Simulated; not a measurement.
CH4BOSi at 6 levels of theory: results, times and hardware

CH4BOSi has 8 atoms, and is taken here with a charge of +1 and with spin multiplicity 1. A run at the CCSD(T)/def2-TZVPP level (191 basis functions) finished in 36 s, on 2 threads of an Intel Xeon Platinum 8259CL (Cascade Lake). Every run below took under a minute.

Neighbour distances include: Si–C 1.77 Å, B–Si 2.22 Å, C–O 1.43 Å, B–C 1.44 Å. Single points, computed with an electronic-structure code. Settings: def2-TZVPP (191 functions). Each run used 2 threads of an Intel Xeon Platinum 8259CL (Cascade Lake).

Method     Energy (hartree)  Correlation energy (hartree)  HOMO–LUMO gap (eV)  Wall time  Notes
PBE-D4     −429.44821        –                             –                   2.0 s
r²SCAN-D4  −429.65455        –                             –                   3.4 s
B3LYP-D4   −429.79667        –                             –                   2.9 s
PBE0-D4    −429.48093        –                             6.05                2.9 s
ωB97M-V    −429.69362        –                             –                   8.0 s
CCSD(T)    −429.02817        −0.65211                      –                   36 s       8 frozen orbitals

On like hardware and at like settings, r²SCAN-D4 took about 1.7 times as long as PBE-D4, ωB97M-V about 3.9 times and CCSD(T) about 17 times.

The CCSD(T) run was launched with:
    dft run in.yaml --threads 2 --pin off --events-out ev --progress --plain --max-ram 4352MiB

Each time is the wall time of a single run on a host shared with other jobs, which makes it rough. The times of the program are those of a development build of December 2026. Unless noted, its times include a search for a lower state from other starts. Results belong to these settings; their convergence is not shown here.
